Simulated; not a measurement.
# The cost of calculations on Rb2Mg2BN3

The system is a crystal of composition Rb2Mg2BN3. A run at the r²SCAN level (8 atoms, 8×8×8 k mesh) took 41 s, on 1 thread of an Intel Xeon Platinum 8488C (Sapphire Rapids).

Starting cell: 8 atoms, space group I4/mmm, edges of 6.704 Å, angles of 126.2°, 126.2° and 79.6°, 23.70 Å³ per atom. Relaxation of cell and atoms, computed with an electronic-structure code. Settings: plane waves to 420 eV with PAW; a 3×3×3 k mesh; no spin polarisation. PBE took 19 s on 1 thread of an Intel Xeon Platinum 8488C (Sapphire Rapids). Result: relaxed volume 25.14 Å³/atom, no gap.

Another cell: 8 atoms, space group I4/mmm, edges of 6.806 Å, angles of 124.6°, 124.6° and 82.2°, 25.68 Å³ per atom. Single point with forces and stress, run with an electronic-structure code. Settings: plane waves to 500 eV with PAW; an 8×8×8 k mesh; no spin polarisation. r²SCAN took 41 s on 1 thread of an Intel Xeon Platinum 8488C (Sapphire Rapids). Result: gap 0.63 eV, pressure −1.0 GPa, largest force 0.297 eV/Å.

The r²SCAN run was launched with `dft run input.yaml --threads 1 --pin off --max-ram 2560MiB --backend cpu --events-out ev --progress --plain --runs-dir out`.

Each time is the wall time of a single run on a host shared with other jobs, which makes it rough. The times of the program are those of a development build of December 2026. Gaps are read on the k mesh, which can miss the band edges. The 3×3×3 mesh is coarse, and a denser one would cost more. The results hold for the settings shown, and need not be converged.
